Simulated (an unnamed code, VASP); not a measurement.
How long does r²SCAN take for TaRh?

The system is a crystal of composition TaRh. A relaxation of cell and atoms at the r²SCAN level (2 atoms, 6×6×5 k mesh) took 21 s in the unnamed code, on 1 thread of an Intel Xeon Platinum 8259CL (Cascade Lake).

Starting cell: 2 atoms, space group P4/mmm, edges of 2.859, 2.859 and 3.831 Å, angles of 90°, 15.65 Å³ per atom. Relaxation of cell and atoms, run with the unnamed code. Settings: plane waves to 500 eV with PAW; a 6×6×5 k mesh; no spin polarisation. r²SCAN took 21 s on 1 thread of an Intel Xeon Platinum 8259CL (Cascade Lake). Result: relaxed volume 15.62 Å³/atom, no gap.

Starting cell: 2 atoms, space group P4/mmm, edges of 2.867, 2.867 and 3.820 Å, angles of 90°, 15.70 Å³ per atom. Relaxation of cell and atoms, run with VASP 6.6.1. Settings: plane waves to 500 eV with PAW (Rh_pv, Ta_pv); a 14×14×12 k mesh; no spin polarisation; PBE. Result: relaxed volume 15.93 Å³/atom, no gap.

A busy host probably lengthened the run of PBE.

The r²SCAN run was launched with:
    dft run input.yaml --threads 1 --pin off --max-ram 2560MiB --backend cpu --events-out ev --progress --plain --runs-dir out

Each time is the wall time of a single run on a shared host, where other jobs can slow it. The times of the unnamed code are those of a development build of December 2026. Results belong to these settings; their convergence is not shown here.
